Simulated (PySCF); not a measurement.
# Timings for C4H6Gd: r²SCAN, CAM-B3LYP and more

C4H6Gd has 11 atoms, and is taken here with a charge of −1 and with spin multiplicity 1. A run at the CAM-B3LYP level (119 basis functions) finished in 11 s in PySCF, on 2 threads of an Arm Neoverse V1, building on an earlier run.

Neighbour distances: Gd–C 2.45 to 2.67 Å, C–C 1.41 to 1.50 Å, Gd–H 2.15 to 2.18 Å, C–H 1.09 to 1.10 Å. Single points with forces, run with PySCF 2.14.0. Settings: Gd lcecp-1-SVP with ECP53, C def2-SVP, H def2-SVP (119 functions); density fitting; 7 f electrons in the core, outside the multiplicity; started from an earlier run. Each run used 2 threads of an Arm Neoverse V1.
- TPSS: 15 s; energy −191.78439 hartree, HOMO–LUMO gap 2.32 eV
- r²SCAN: 16 s; energy −191.65310 hartree, HOMO–LUMO gap 2.52 eV
- CAM-B3LYP: 11 s; energy −191.59963 hartree, HOMO–LUMO gap 5.65 eV
- TPSSh: 14 s; energy −191.76073 hartree, HOMO–LUMO gap 2.96 eV

No ratio to TPSS is drawn for CAM-B3LYP or TPSSh, because of a start from an earlier run. The highest filled level lies above zero in at least one run, where the extra charge is then held only by the finite basis.

The CAM-B3LYP run was launched with `OMP_NUM_THREADS=2 python run.py`.

Times are wall-clock times, each measured once on a shared host, where other jobs can slow it. Results belong to these settings; their convergence is not shown here.
